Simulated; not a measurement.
# What PBE and CCSD(T) cost for HfSe2

HfSe2 has 3 atoms, and is taken here with a charge of −1 and with spin multiplicity 2. A run at the CCSD(T)/def2-SVPD level (117 basis functions) took 21 s, on 4 threads of an Arm Neoverse V1, building on an earlier run. Every run below took under a minute.

Neighbour distances: Hf–Se 2.40 Å. Single points, computed with an electronic-structure code. Settings: unrestricted; no search from other starts; core potential; started from an earlier run. Each run used 4 threads of an Arm Neoverse V1.

| Method | Basis | Energy (hartree) | Correlation energy (hartree) | Wall time | Notes |
| --- | --- | --- | --- | --- | --- |
| PBE-D4 | def2-TZVPD (157 functions) | −4850.58316 | – | 4.0 s |  |
| r²SCAN-D4 | def2-TZVPD (157 functions) | −4851.27595 | – | 10 s |  |
| HF | def2-TZVPD (157 functions) | −4847.31064 | – | 4.8 s |  |
| BHLYP-D4 | def2-TZVPD (157 functions) | −4851.14801 | – | 8.0 s |  |
| HSE06-D4 | def2-TZVPD (157 functions) | −4850.70259 | – | 7.0 s |  |
| ωB97M-V | def2-TZVPD (157 functions) | −4850.92087 | – | 25 s |  |
| PBE-QIDH | def2-TZVPD (157 functions) | −4849.96498 | – | 11 s | 18 frozen orbitals |
| MP2 | def2-TZVPD (157 functions) | −4848.11935 | −0.80871 | 5.5 s | 18 frozen orbitals |
| RPA@PBE | def2-TZVPD (157 functions) | −4848.43921 | −1.19142 | 7.0 s | 18 frozen orbitals |
| CCSD(T) | def2-SVPD (117 functions) | −4847.42058 | −0.71360 | 21 s | 18 frozen orbitals |

No ratio to PBE-D4/def2-TZVPD is drawn for the higher levels, because of different settings or a start from an earlier run.

The CCSD(T)/def2-SVPD run was launched with `dft run in.yaml --threads 4 --pin off --events-out ev --progress --plain --max-ram 3916MiB`.

Each time is the wall time of a single run on a shared host, where other jobs can slow it. The program was a development build of December 2026, and later builds may differ in speed. The results hold for the settings shown, and need not be converged.
